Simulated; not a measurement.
# What PBE and PBE0 cost for Ni3Si4

Ni3Si4 has 7 atoms, and is taken here as neutral and with spin multiplicity 3, which need not be its ground state. A run at the PBE0-D4/def2-TZVP level (283 basis functions) needed 80 s, on 4 threads of an Intel Xeon 6975P-C (Granite Rapids), building on an earlier run. Every run below took under five minutes.

Neighbour distances: Ni–Ni 2.39 Å, Ni–Si 2.19 to 2.83 Å, Si–Si 2.37 to 2.63 Å. Single points, computed with an electronic-structure code. Settings: def2-TZVP (283 functions); unrestricted; no search from other starts; started from an earlier run. Hardware for each run: 4 threads of an Intel Xeon 6975P-C (Granite Rapids).
- PBE-D4: 38 s; energy −5681.90660 hartree
- r²SCAN-D4: 64 s; energy −5682.98483 hartree
- HF: 3.7 min; energy −5675.98879 hartree
- PBE0-D4: 80 s; energy −5681.84931 hartree
- r²SCAN0-D4: 95 s; energy −5682.69895 hartree

No ratio to PBE-D4 is drawn for r²SCAN-D4, PBE0-D4 or r²SCAN0-D4, because of a start from an earlier run. ⟨S²⟩ of the unrestricted determinant reaches 3.78, against 2.00 for a pure spin state.

The PBE0-D4 run was launched with `dft run in.yaml --threads 4 --pin off --events-out ev --progress --plain --max-ram 8704MiB`.

Times are wall-clock times, each measured once on a shared host, where other jobs can slow it. The program was a development build of December 2026, and later builds may differ in speed. The results hold for the settings shown, and need not be converged.
